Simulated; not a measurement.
# The cost of calculations on NbB6

NbB6 has 7 atoms, and is taken here as neutral and with spin multiplicity 2. A run at the RPA@PBE/def2-TZVP level (226 basis functions) needed 12 s, on 4 threads of an Arm Neoverse V1, building on an earlier run. Every run below took under five minutes.

Neighbour distances: Nb–B 1.99 to 2.13 Å, B–B 1.53 to 1.81 Å. Single points, computed with an electronic-structure code. Settings: unrestricted; no search from other starts. Hardware for each run: 4 threads of an Arm Neoverse V1.

| Method | Basis | Energy (hartree) | Correlation energy (hartree) | Dipole (D) | Wall time | Notes |
| --- | --- | --- | --- | --- | --- | --- |
| LDA | def2-TZVP (226 functions) | −204.09853 | – | – | 5.5 s | core potential; started from an earlier run |
| PBE-D4 | def2-TZVP (226 functions) | −205.65916 | – | – | 12 s | core potential; started from an earlier run |
| r²SCAN-D4 | def2-TZVP (226 functions) | −205.79467 | – | – | 24 s | core potential; started from an earlier run |
| HF | STO-3G (57 functions) | −3861.82741 | – | – | 0.90 s |  |
| PBE0-D4 | def2-TZVP (226 functions) | −205.63383 | – | 8.77 | 19 s | core potential; started from an earlier run; also forces |
| ωB97M-V | def2-TZVP (226 functions) | −205.66887 | – | – | 60 s | core potential; started from an earlier run |
| MP2 | def2-TZVP (226 functions) | −205.07889 | −0.85064 | – | 14 s | 6 frozen orbitals; core potential; started from an earlier run |
| RPA@PBE | def2-TZVP (226 functions) | −205.57211 | −1.45826 | – | 12 s | 6 frozen orbitals; core potential; started from an earlier run |

No ratio to PBE-D4/def2-TZVP is drawn for the higher levels, because of different settings or a start from an earlier run. ⟨S²⟩ of the unrestricted determinant reaches 2.96, against 0.75 for a pure spin state.

The RPA@PBE/def2-TZVP run was launched with `dft run in.yaml --threads 4 --pin off --events-out ev --progress --plain --max-ram 4787MiB`.

Each time is the wall time of a single run on a host shared with other jobs, which makes it rough. The program was a development build of December 2026, and later builds may differ in speed. Results belong to these settings; their convergence is not shown here.
